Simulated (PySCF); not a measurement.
The cost of calculations on C4H4NaS

C4H4NaS has 10 atoms, and is taken here with a charge of +1 and with spin multiplicity 1. A run at the HSE06/def2-TZVP level (217 basis functions) took 23 s in PySCF, on 1 thread of an Arm Neoverse V2. Every run below took under a minute.

Neighbour distances include: Na–S 2.98 Å, C–S 1.73 Å, Na–C 2.75 to 2.81 Å, C–C 1.38 to 1.43 Å. Single points, run with PySCF 2.14.0 (with in-house routines). Settings: def2-TZVP (217 functions); density fitting. Each one ran with 1 thread of an Arm Neoverse V2.

Method       Energy (hartree)  HOMO–LUMO gap (eV)  Wall time
BLYP-D3(BJ)  −715.14984        4.36                21 s
HSE06        −714.81536        5.66                23 s
PBE0-D3(BJ)  −714.78158        6.39                11 s

On like hardware and at like settings, PBE0-D3(BJ) took about 0.52 times as long as BLYP-D3(BJ). A ratio under one can come from fewer iterations or a quieter host.

Times are wall-clock times, each measured once on a shared host, where other jobs can slow it. Results belong to these settings; their convergence is not shown here.
